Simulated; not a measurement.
# The cost of calculations on Al31CP32

The system is a supercell of composition Al31CP32 with a charge of +1 per cell. A run at the HSE06 level (64 atoms, 1×1×1 shifted k mesh) needed 11 s, on one NVIDIA GB200 GPU and 8 threads of an Arm Neoverse V2. Every run below took under a minute.

Cell: 64 atoms, edges of 10.940 Å, angles of 90°, 20.46 Å³ per atom. Single point with forces, populations and analysis of states, run with an electronic-structure code. Settings: plane waves to 420 eV with PAW; a 1×1×1 shifted k mesh; no spin polarisation; symmetry off. HSE06 took 11 s on one NVIDIA GB200 GPU and 8 threads of an Arm Neoverse V2. Result: gap 2.33 eV, largest force 0.052 eV/Å.

Starting cell: 64 atoms, edges of 10.940 Å, angles of 90°, 20.46 Å³ per atom. Its atoms' positions may differ from those above. Relaxation of the atoms, run with an electronic-structure code. Further output: populations. Settings: plane waves to 420 eV with PAW; a 1×1×1 shifted k mesh; no spin polarisation; symmetry off. PBEsol took 3.8 s on one NVIDIA GB200 GPU and 8 threads of an Arm Neoverse V2. Result: gap 1.47 eV.

The HSE06 run was launched with `dft run in.yaml --threads 8 --pin off --max-ram 118750MiB --runs-dir r --events-out ev --progress --plain --backend cuda --devices 0, --max-vram 170GiB`.

Each time is the wall time of a single run on a shared host, where other jobs can slow it. Other jobs may have used the GPU too. The program was a development build of December 2026, and later builds may differ in speed. Gaps lie between the cell's highest filled and lowest empty level on the k mesh. Results belong to these settings; their convergence is not shown here.
